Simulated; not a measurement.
# What PBE and CCSD(T) cost for CH4OSi2

CH4OSi2 has 8 atoms, and is taken here as neutral and with spin multiplicity 1. A run at the CCSD(T)/def2-TZVPP level (202 basis functions) took 64 s, on 2 threads of an Arm Neoverse V1. Every run below took under five minutes.

Neighbour distances: Si–O 1.64 to 1.65 Å, Si–C 1.89 Å, Si–H 1.54 Å, C–H 1.09 to 1.10 Å. Single points, computed with an electronic-structure code. Settings: def2-TZVPP (202 functions). Each one ran with 2 threads of an Arm Neoverse V1.
- PBE-D4: 2.5 s; energy −694.35431 hartree
- r²SCAN-D4: 4.9 s; energy −694.66079 hartree
- B3LYP-D4: 3.2 s; energy −694.84127 hartree
- PBE0-D4: 3.4 s; energy −694.40809 hartree, HOMO–LUMO gap 4.17 eV
- ωB97M-V: 11 s; energy −694.70561 hartree
- CCSD(T) (12 frozen orbitals): 64 s; energy −693.67284 hartree, correlation energy −0.67904 hartree

With matching settings and hardware, r²SCAN-D4 took about 2.0 times as long as PBE-D4, ωB97M-V about 4.2 times and CCSD(T) about 26 times.

The CCSD(T) run was launched with `dft run in.yaml --threads 2 --pin off --events-out ev --progress --plain --max-ram 4352MiB`.

Times are wall-clock times, each measured once on a shared host, where other jobs can slow it. The program was a development build of December 2026, and later builds may differ in speed. Unless noted, its times include a search for a lower state from other starts. Results belong to these settings; their convergence is not shown here.
